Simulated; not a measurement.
What MP2 and CCSD(T) cost for CH8Si2Sn

CH8Si2Sn has 12 atoms, and is taken here as neutral and with spin multiplicity 1. A run at the CCSD(T)/def2-SVP level (116 basis functions) finished in 7.2 s, on 2 threads of an Intel Xeon 6975P-C (Granite Rapids). Every run below took under ten seconds.

Neighbour distances include: Sn–Si 2.65 to 3.06 Å, Si–Si 2.33 Å, Si–C 1.89 Å, Sn–H 1.79 Å. Single points, computed with an electronic-structure code. Settings: core potential. Each one ran with 2 threads of an Intel Xeon 6975P-C (Granite Rapids).

Method   Basis                       Energy (hartree)  Correlation energy (hartree)  Wall time  Notes
MP2      def2-TZVPP (277 functions)  −834.50817        −0.75801                      6.6 s      15 frozen orbitals
CCSD(T)  def2-SVP (116 functions)    −834.03573        −0.54185                      7.2 s      15 frozen orbitals

No cost ratio is given, since the runs differ in settings.

The CCSD(T)/def2-SVP run was launched with:
    dft run input.yaml --threads 2 --pin off --max-ram 4350MiB --events-out events.jsonl --progress --plain --runs-dir runs

Each time is the wall time of a single run on a host shared with other jobs, which makes it rough. The program was a development build of December 2026, and later builds may differ in speed. Unless noted, its times include a search for a lower state from other starts. The results hold for the settings shown, and need not be converged.
